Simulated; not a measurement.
How long does r²SCAN take for CH4AlBCl?

CH4AlBCl (SMILES [BH+][CH2][AlH][Cl]) has 8 atoms, and is taken here with a charge of +1 and with spin multiplicity 1. A run at the r²SCAN-D4/def2-SVP level (84 basis functions) took 1.7 s, on 2 threads of an Intel Xeon Platinum 8259CL (Cascade Lake). Every run below took under ten seconds.

Neighbour distances include: Al–Cl 1.99 Å, Al–C 2.21 Å, B–C 1.41 Å, Al–H 1.51 Å. Single points, computed with an electronic-structure code. Each run used 2 threads of an Intel Xeon Platinum 8259CL (Cascade Lake).

Method     Basis                    Energy (hartree)  HOMO–LUMO gap (eV)  Wall time  Notes
r²SCAN-D4  def2-SVP (84 functions)  −767.35653        4.34                1.7 s      no search from other starts
HF         STO-3G (32 functions)    −757.54448        –                   0.18 s

No ratio is drawn from the two times, since the runs differ in settings.

The r²SCAN-D4/def2-SVP run was launched with:
    dft run input.yaml --threads 2 --pin off --max-ram 4350MiB --events-out events.jsonl --progress --plain --runs-dir runs

Times are wall-clock times, each measured once on a host shared with other jobs, which makes it rough. The program was a development build of December 2026, and later builds may differ in speed. Unless noted, its times include a search for a lower state from other starts. The results hold for the settings shown, and need not be converged.
